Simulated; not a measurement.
Timings for Ge3Si13: PBEsol and HSE06

The system is a periodic cell of composition Ge3Si13. A run at the HSE06+SOC level (128 atoms, 1×1×1 k mesh) needed 13 min, on one NVIDIA GB200 GPU and 8 threads of an Arm Neoverse V2.

Cell: 128 atoms, space group P1, edges of 15.480 Å, angles of 60°, 20.49 Å³ per atom. Single point with forces, populations and analysis of states, computed with an electronic-structure code. Settings: plane waves to 420 eV with PAW; a 1×1×1 k mesh; noncollinear spin. HSE06+SOC took 13 min on one NVIDIA GB200 GPU and 8 threads of an Arm Neoverse V2. Result: gap 1.20 eV, largest force 0.097 eV/Å.

Starting cell: 128 atoms, space group P1, edges of 15.497 Å, angles of 60°, 20.56 Å³ per atom. Relaxation of the atoms and part of the cell, run with an electronic-structure code. Further output: populations. Settings: plane waves to 420 eV with PAW; a 1×1×1 shifted k mesh; no spin polarisation. PBEsol took 4.7 s on one NVIDIA GB200 GPU and 8 threads of an Arm Neoverse V2. Result: relaxed volume 20.49 Å³/atom, gap 0.90 eV.

The HSE06+SOC run was launched with:
    dft run in.yaml --threads 8 --pin off --max-ram 118750MiB --runs-dir r --events-out ev --progress --plain --backend cuda --devices 0, --max-vram 170GiB

Times are wall-clock times, each measured once on a host shared with other jobs, which makes it rough. Other jobs may have used the GPU too. The program was a development build of December 2026, and later builds may differ in speed. With spin, its times can include a search for a lower state. Gaps are read on the k mesh, which can miss the band edges. Results belong to these settings; their convergence is not shown here.
